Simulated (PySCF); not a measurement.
# The cost of calculations on SiH3Br2

SiH3Br2 (SMILES Br[SiH3-]Br) has 6 atoms, and is taken here with a charge of −1 and with spin multiplicity 1. A run at the ωB97X-D3(BJ)/ma-def2-TZVP level (163 basis functions) needed 4.9 s in PySCF, on 1 thread of an Arm Neoverse V2. Every run below took under a minute.

Neighbour distances: Si–Br 2.53 Å, Si–H 1.48 Å. Single points, computed with PySCF 2.14.0 (with in-house routines). Settings: density fitting. Each one ran with 1 thread of an Arm Neoverse V2.

| Method | Basis | Energy (hartree) | HOMO–LUMO gap (eV) | Wall time | Notes |
| --- | --- | --- | --- | --- | --- |
| TPSS-D3(BJ) | pcseg-2 (162 functions) | −5439.71624 | 5.69 | 15 s |  |
| TPSSh | def2-SV(P) (88 functions) | −5438.88657 | 7.36 | 1.6 s |  |
| ωB97X-D3(BJ) | ma-def2-TZVP (163 functions) | −5439.70388 | 10.70 | 4.9 s | continuum solvent, dichloromethane |

No ratio to TPSS-D3(BJ)/pcseg-2 is drawn for TPSSh/def2-SV(P) or ωB97X-D3(BJ)/ma-def2-TZVP, since the runs differ in settings.

Each time is the wall time of a single run on a shared host, where other jobs can slow it. The results hold for the settings shown, and need not be converged.
